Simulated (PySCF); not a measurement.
# CH8NSi at 9 levels of theory: results, times and hardware

CH8NSi has 11 atoms, and is taken here as neutral and with spin multiplicity 2. A run at the MP2/def2-TZVPP level (216 basis functions) took 48 s in PySCF, on 2 threads of an Intel Xeon Platinum 8259CL (Cascade Lake). Every run below took under ten minutes.

Neighbour distances: Si–C 1.87 Å, Si–H 1.49 to 1.57 Å, N–H 1.03 Å, C–H 1.09 Å. No bond of normal length joins CH6Si and NH2, which come within 1.57 Å. The geometry comes from a search for a transition state. Single points, run with PySCF 2.14.0. Settings: unrestricted; density fitting. Hardware for each run: 2 threads of an Intel Xeon Platinum 8259CL (Cascade Lake).

| Method | Basis | Energy (hartree) | Correlation energy (hartree) | Dipole (D) | Wall time | Notes |
| --- | --- | --- | --- | --- | --- | --- |
| PBE-D4 | def2-TZVPP (216 functions) | −386.84898 | – | 1.78 | 24 s |  |
| SVWN5 | def2-TZVPP (216 functions) | −385.08392 | – | 1.95 | 17 s |  |
| r²SCAN-D4 | def2-TZVPP (216 functions) | −387.04515 | – | 1.71 | 47 s |  |
| B3LYP-D4 | def2-TZVPP (216 functions) | −387.17202 | – | 1.71 | 27 s |  |
| PBE0-D4 | def2-TZVPP (216 functions) | −386.88954 | – | 1.69 | 5.2 min |  |
| ωB97M-V | def2-TZVPP (216 functions) | −387.03408 | – | 1.66 | 2.0 min |  |
| PBE-QIDH | def2-TZVPP (216 functions) | −386.78228 | – | – | 2.9 min | 7 frozen orbitals |
| MP2 | def2-TZVPP (216 functions) | −386.40124 | −0.51954 | – | 48 s | 7 frozen orbitals |
| CCSD(T) | def2-SVP (86 functions) | −386.14957 | −0.48671 | – | 4.4 min | 7 frozen orbitals |

At the same numerical settings on the same kind of machine, ωB97M-V/def2-TZVPP took about 5.1 times as long as PBE-D4/def2-TZVPP, PBE-QIDH/def2-TZVPP about 7.2 times and MP2/def2-TZVPP about 2.0 times. No ratio to PBE-D4/def2-TZVPP is drawn for CCSD(T)/def2-SVP, since the runs differ in settings.

The MP2/def2-TZVPP run was launched with `python input.py`.

Times are wall-clock times, each measured once on a host shared with other jobs, which makes it rough. The results hold for the settings shown, and need not be converged.
